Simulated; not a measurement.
SnH3O at 6 levels of theory: results, times and hardware

SnH3O has 5 atoms, and is taken here with a charge of −1 and with spin multiplicity 1. A run at the CCSD(T)/def2-TZVPPD level (147 basis functions) took 32 s, on 2 threads of an Arm Neoverse V1. Every run below took under a minute.

Neighbour distances: Sn–O 2.09 Å, Sn–H 1.81 Å, O–H 0.96 Å. Single points, computed with an electronic-structure code. Settings: def2-TZVPPD (147 functions); core potential. Each one ran with 2 threads of an Arm Neoverse V1.

Method     Energy (hartree)  Correlation energy (hartree)  HOMO–LUMO gap (eV)  Wall time  Notes
PBE-D4     −291.32152        –                             –                   1.4 s
r²SCAN-D4  −291.44642        –                             –                   2.8 s
B3LYP-D4   −291.49239        –                             –                   2.0 s
PBE0-D4    −291.32601        –                             4.21                1.9 s
ωB97M-V    −291.32303        –                             –                   7.0 s
CCSD(T)    −290.63351        −0.62608                      –                   32 s       5 frozen orbitals

At the same numerical settings on the same kind of machine, r²SCAN-D4 took about 2.0 times as long as PBE-D4, ωB97M-V about 5.0 times and CCSD(T) about 22 times.

The CCSD(T) run was launched with:
    dft run in.yaml --threads 2 --pin off --events-out ev --progress --plain --max-ram 4352MiB

Each time is the wall time of a single run on a host shared with other jobs, which makes it rough. The times of the program are those of a development build of December 2026. Unless noted, its times include a search for a lower state from other starts. Results belong to these settings; their convergence is not shown here.
